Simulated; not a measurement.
# The cost of calculations on Li3PS4

Li3PS4 has 8 atoms, and is taken here as neutral and with spin multiplicity 1. A run at the CCSD(T)/def2-TZVP level (227 basis functions) finished in 3.7 min, on 4 threads of an Arm Neoverse N1, building on an earlier run.

Neighbour distances include: S–S 2.15 Å, P–S 2.11 to 2.41 Å, Li–S 2.35 to 2.59 Å, Li–P 2.78 Å. Single points, run with an electronic-structure code. Settings: no search from other starts. Each run used 4 threads of an Arm Neoverse N1.

| Method | Basis | Energy (hartree) | Correlation energy (hartree) | HOMO–LUMO gap (eV) | Dipole (D) | Wall time | Notes |
| --- | --- | --- | --- | --- | --- | --- | --- |
| LDA | def2-TZVP (227 functions) | −1949.95918 | – | 2.75 | – | 2.9 s | started from an earlier run |
| PBE-D4 | def2-TZVP (227 functions) | −1956.17678 | – | 2.82 | 4.19 | 6.5 s | started from an earlier run; also forces |
| B97M-V | def2-TZVP (227 functions) | −1956.63891 | – | 3.25 | – | 25 s | started from an earlier run |
| r²SCAN-D4 | def2-TZVP (227 functions) | −1956.92117 | – | 3.13 | – | 14 s | started from an earlier run |
| HF | STO-3G (60 functions) | −1932.08138 | – | 9.37 | – | 0.45 s |  |
| LC-ωPBE | def2-TZVP (227 functions) | −1956.42639 | – | 9.00 | – | 8.0 s | started from an earlier run |
| PBE0-D4 | def2-TZVP (227 functions) | −1956.33328 | – | 4.64 | – | 11 s | started from an earlier run |
| RPA@PBE | def2-TZVP (227 functions) | −1955.08899 | −1.61861 | – | – | 11 s | 25 frozen orbitals; started from an earlier run |
| CCSD(T) | def2-TZVP (227 functions) | −1954.63234 | −1.07895 | – | – | 3.7 min | 25 frozen orbitals; started from an earlier run |

No ratio to PBE-D4/def2-TZVP is drawn for the higher levels, since the runs differ in settings.

The CCSD(T)/def2-TZVP run was launched with `dft run in.yaml --threads 4 --pin off --events-out ev --progress --plain --max-ram 8704MiB`.

Times are wall-clock times, each measured once on a shared host, where other jobs can slow it. The program was a development build of December 2026, and later builds may differ in speed. The results hold for the settings shown, and need not be converged.
